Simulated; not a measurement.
# What HF and r²SCAN cost for CH2AlN

CH2AlN has 5 atoms, and is taken here with a charge of −1 and with spin multiplicity 2. A run at the r²SCAN-D4/def2-SVPD level (80 basis functions) finished in 4.2 s, on 1 thread of an Intel Xeon Platinum 8375C (Ice Lake). Every run below took under ten seconds.

Neighbour distances: Al–N 1.82 Å, C–N 1.26 Å, C–H 1.14 Å. No bond of normal length joins CHAlN and H, which come within 2.00 Å. Single points, computed with an electronic-structure code. Settings: unrestricted. Hardware for each run: 1 thread of an Intel Xeon Platinum 8375C (Ice Lake).

| Method | Basis | Energy (hartree) | Wall time | Notes |
| --- | --- | --- | --- | --- |
| r²SCAN-D4 | def2-SVPD (80 functions) | −336.16792 | 4.2 s | no search from other starts |
| HF | STO-3G (21 functions) | −330.90150 | 0.56 s |  |

No cost ratio is given, since the runs differ in settings. The highest filled level lies above zero in at least one run, where the extra charge is then held only by the finite basis. ⟨S²⟩ of the unrestricted determinant reaches 1.40, against 0.75 for a pure spin state.

The r²SCAN-D4/def2-SVPD run was launched with `dft run input.yaml --threads 1 --pin off --max-ram 2610MiB --events-out events.jsonl --progress --plain --runs-dir runs`.

Times are wall-clock times, each measured once on a shared host, where other jobs can slow it. The times of the program are those of a development build of December 2026. Unless noted, its times include a search for a lower state from other starts. The results hold for the settings shown, and need not be converged.
